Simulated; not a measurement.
# What PBE and r²SCAN cost for Rb2HgO2

The system is a crystal of composition Rb2HgO2. A relaxation of cell and atoms at the r²SCAN level (5 atoms, 10×10×10 k mesh) finished in 3.9 min, on 1 thread of an Arm Neoverse V1. Every run below took under five minutes.

Starting cell: 5 atoms, space group I4/mmm, edges of 7.716 Å, angles of 148.8°, 148.8° and 44.7°, 24.55 Å³ per atom. Relaxations of cell and atoms, run with an electronic-structure code. Settings: a 10×10×10 k mesh; no spin polarisation. Each run used 1 thread of an Arm Neoverse V1.

| Method | Basis | Relaxed volume (Å³/atom) | Gap (eV) | Wall time |
| --- | --- | --- | --- | --- |
| PBE | PAW, 420 eV | 25.76 | 2.11 | 2.6 min |
| r²SCAN | PAW, 500 eV | 24.36 | 2.61 | 3.9 min |

No ratio is drawn from the two times, since the runs differ in settings.

The r²SCAN run was launched with `dft run input.yaml --threads 1 --pin off --max-ram 2560MiB --backend cpu --events-out ev --progress --plain --runs-dir out`.

Times are wall-clock times, each measured once on a shared host, where other jobs can slow it. The program was a development build of December 2026, and later builds may differ in speed. Gaps are read on the k mesh, which can miss the band edges. The results hold for the settings shown, and need not be converged.
